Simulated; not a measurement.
# The cost of calculations on C2FS

C2FS (SMILES FC1=[C]S1) has 4 atoms, and is taken here as neutral and with spin multiplicity 2. A run at the MP2/def2-TZVPP level (135 basis functions) finished in 7.8 s, on 1 thread of an Intel Xeon at 2.5 GHz (Skylake/Cascade Lake). Every run below took under a minute.

Neighbour distances: C–S 1.69 to 1.95 Å, C–F 1.29 Å, C–C 1.34 Å. Single points, computed with an electronic-structure code. Settings: unrestricted. Hardware for each run: 1 thread of an Intel Xeon at 2.5 GHz (Skylake/Cascade Lake).
- PBE0 (def2-TZVPD, 160 functions; also forces): 17 s; energy −573.84527 hartree, dipole 1.96 D
- MP2 (def2-TZVPP, 135 functions; 8 frozen orbitals): 7.8 s; energy −573.32015 hartree, correlation energy −0.69196 hartree
- CCSD(T) (def2-SVP, 60 functions; 8 frozen orbitals): 11 s; energy −572.85370 hartree, correlation energy −0.58735 hartree

No ratio to PBE0/def2-TZVPD is drawn for MP2/def2-TZVPP or CCSD(T)/def2-SVP, since the runs differ in settings.

Another geometry was used too. Neighbour distances: C–S 1.75 to 1.86 Å, C–F 1.30 Å, C–C 1.33 Å. Single point, computed with an electronic-structure code. Settings: def2-SVP (60 functions); unrestricted; no search from other starts. r²SCAN-D4 took 1.2 s on 1 thread of an Intel Xeon 6975P-C (Granite Rapids). Result: energy −573.70230 hartree.

The MP2/def2-TZVPP run was launched with `dft run input.yaml --threads 1 --pin off --max-ram 2610MiB --events-out events.jsonl --progress --plain --runs-dir runs`.

Each time is the wall time of a single run on a host shared with other jobs, which makes it rough. The times of the program are those of a development build of December 2026. Unless noted, its times include a search for a lower state from other starts. The results hold for the settings shown, and need not be converged.
